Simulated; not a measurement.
# Timings for BSiH3Se: r²SCAN and PBE0

BSiH3Se (SMILES [SiH3]B=[Se]) has 6 atoms, and is taken here as neutral and with spin multiplicity 3, which need not be its ground state. A run at the PBE0/def2-TZVPD level (164 basis functions) took 56 s, on 2 threads of an Arm Neoverse V2. Every run below took under a minute.

Neighbour distances: B–Se 1.74 Å, B–Si 1.99 Å, Si–H 1.49 Å. Single point, run with an electronic-structure code. Settings: def2-TZVPD (164 functions); unrestricted. PBE0 took 56 s on 2 threads of an Arm Neoverse V2. Result: energy −2717.14075 hartree.

Another geometry was used too. Neighbour distances: B–Se 1.71 Å, B–Si 1.95 Å, Si–H 1.47 Å. Single point, run with an electronic-structure code. Settings: def2-SVP (79 functions); unrestricted; no search from other starts. r²SCAN-D4 took 7.2 s on 2 threads of an Arm Neoverse V2. Result: energy −2717.10880 hartree.

The PBE0/def2-TZVPD run was launched with `dft run input.yaml --threads 2 --pin off --max-ram 4350MiB --events-out events.jsonl --progress --plain --runs-dir runs`.

Each time is the wall time of a single run on a shared host, where other jobs can slow it. The times of the program are those of a development build of December 2026. Unless noted, its times include a search for a lower state from other starts. Results belong to these settings; their convergence is not shown here.
